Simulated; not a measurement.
# How long does PBE0 take for C2H2Al2?

C2H2Al2 (SMILES [Al][C]#[C][AlH2]) has 6 atoms, and is taken here as neutral and with spin multiplicity 3, which need not be its ground state. A run at the PBE0/def2-TZVPD level (178 basis functions) took 46 s, on 1 thread of an Arm Neoverse V1. Every run below took under a minute.

Neighbour distances: Al–C 1.91 to 1.98 Å, C–C 1.23 Å, Al–H 1.58 Å. Single point, computed with an electronic-structure code. Settings: def2-TZVPD (178 functions); unrestricted. PBE0 took 46 s on 1 thread of an Arm Neoverse V1. Result: energy −561.82386 hartree.

Another geometry was used too. Neighbour distances: Al–C 1.94 to 1.98 Å, C–C 1.24 Å, Al–H 1.56 Å. Single point, run with an electronic-structure code. Settings: def2-SVP (74 functions); unrestricted; no search from other starts. r²SCAN-D4 took 4.5 s on 1 thread of an Arm Neoverse V1. Result: energy −561.79880 hartree.

The PBE0/def2-TZVPD run was launched with `dft run input.yaml --threads 1 --pin off --max-ram 2610MiB --events-out events.jsonl --progress --plain --runs-dir runs`.

Each time is the wall time of a single run on a shared host, where other jobs can slow it. The times of the program are those of a development build of December 2026. Unless noted, its times include a search for a lower state from other starts. The results hold for the settings shown, and need not be converged.
